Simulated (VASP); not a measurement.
# The cost of calculations on Rb2NaCeF6

The system is a crystal of composition Rb2NaCeF6. A run at the r²SCAN level (10 atoms, 4×4×4 k mesh) finished in 18 min in VASP, with 1 MPI rank on an Intel Xeon (Emerald Rapids).

Cell: 10 atoms, space group Fm-3m, edges of 6.549 Å, angles of 60°, 19.86 Å³ per atom. Single point with forces, stress, populations and fields on a grid, run with VASP 6.6.1. Settings: plane waves to 800 eV with PAW (Ce, F, Na_pv, Rb_sv); a 4×4×4 k mesh; spin-polarised. r²SCAN took 18 min with 1 MPI rank on an Intel Xeon (Emerald Rapids). Result: gap 1.44 eV, pressure −3.1 GPa, largest force 0.323 eV/Å, net moment 1.00 μB.

The time of r²SCAN includes a first step with PBE, which took 5.8 min.

Another cell: 10 atoms, space group Fm-3m, edges of 6.588 Å, angles of 60°, 20.22 Å³ per atom. Single point with forces, stress and fields on a grid, computed with VASP 6.6.1. Settings: plane waves to 600 eV with PAW (Ce, F, Na_pv, Rb_sv); a 5×5×5 k mesh; no spin polarisation. PBE+U (U = 2.8 eV on Ce) took 4.1 min with 1 MPI rank on an Intel Xeon Platinum 8375C (Ice Lake). Result: no gap, pressure −2.0 GPa, largest force 0.510 eV/Å.

The forces show that the atoms are well away from equilibrium.

Each step of the r²SCAN run was launched with `mpirun -np 1 vasp_std > vasp.out`.

Each time is the wall time of a single run on a shared host, where other jobs can slow it. Gaps are read on the k mesh, which can miss the band edges. Some runs may not have reached the lowest state. Results belong to these settings; their convergence is not shown here.
